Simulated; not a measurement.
# What r²SCAN and CCSD(T) cost for CH2ClGeSi

CH2ClGeSi (SMILES Cl[SiH+][CH]=[Ge]) has 6 atoms, and is taken here with a charge of +1 and with spin multiplicity 1. A run at the CCSD(T)/def2-TZVP level (165 basis functions) needed 46 s, on 2 threads of an Arm Neoverse V2. Every run below took under a minute.

Neighbour distances include: Ge–C 1.85 Å, Si–Cl 2.01 Å, Si–C 1.75 Å, Si–H 1.47 Å. Single points, computed with an electronic-structure code. Hardware for each run: 2 threads of an Arm Neoverse V2.
- PBE0 (def2-TZVPD, 198 functions; also forces): 8.1 s; energy −2865.18389 hartree, HOMO–LUMO gap 4.63 eV
- CCSD(T) (def2-TZVP, 165 functions; 20 frozen orbitals): 46 s; energy −2863.33414 hartree, correlation energy −0.71121 hartree

No ratio is drawn from the two times, since the runs differ in settings.

Another geometry was used too. Neighbour distances include: Ge–C 1.87 Å, Si–Cl 1.95 Å, Si–C 1.82 Å, Si–H 1.45 Å. Single point, computed with an electronic-structure code. Settings: def2-SVP (92 functions); no search from other starts. r²SCAN-D4 took 1.9 s on 2 threads of an Arm Neoverse V2. Result: energy −2865.10898 hartree, HOMO–LUMO gap 2.99 eV.

The CCSD(T)/def2-TZVP run was launched with `dft run input.yaml --threads 2 --pin off --max-ram 4350MiB --events-out events.jsonl --progress --plain --runs-dir runs`.

Times are wall-clock times, each measured once on a shared host, where other jobs can slow it. The times of the program are those of a development build of December 2026. Unless noted, its times include a search for a lower state from other starts. Results belong to these settings; their convergence is not shown here.
